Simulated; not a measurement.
# CH3F2GaSe at 2 levels of theory: results, times and hardware

CH3F2GaSe has 8 atoms, and is taken here with a charge of −1 and with spin multiplicity 2. A run at the PBE0-DH/pcseg-2 level (218 basis functions) finished in 3.0 min, on 4 threads of an Arm Neoverse V1.

Neighbour distances: Ga–Se 2.28 Å, C–Se 1.96 Å, Ga–F 1.74 to 1.75 Å, C–H 1.10 Å. Single point, run with an electronic-structure code. Settings: def2-TZVPD (255 functions); unrestricted; no search from other starts. PBE0 took 24 s on 2 threads of an Arm Neoverse V1. Result: energy −4565.47314 hartree.

Another geometry was used too. Neighbour distances: Ga–Se 2.28 Å, C–Se 1.97 Å, Ga–F 1.74 to 1.75 Å, C–H 1.09 Å. Single point with forces, run with an electronic-structure code. Settings: pcseg-2 (218 functions); unrestricted. PBE0-DH (21 frozen orbitals) took 3.0 min on 4 threads of an Arm Neoverse V1. Result: energy −4565.27025 hartree.

The PBE0-DH/pcseg-2 run was launched with `dft run in.yaml --threads 4 --pin off --events-out ev --progress --plain --max-ram 10444MiB`.

Times are wall-clock times, each measured once on a host shared with other jobs, which makes it rough. The times of the program are those of a development build of December 2026. Unless noted, its times include a search for a lower state from other starts. The results hold for the settings shown, and need not be converged.
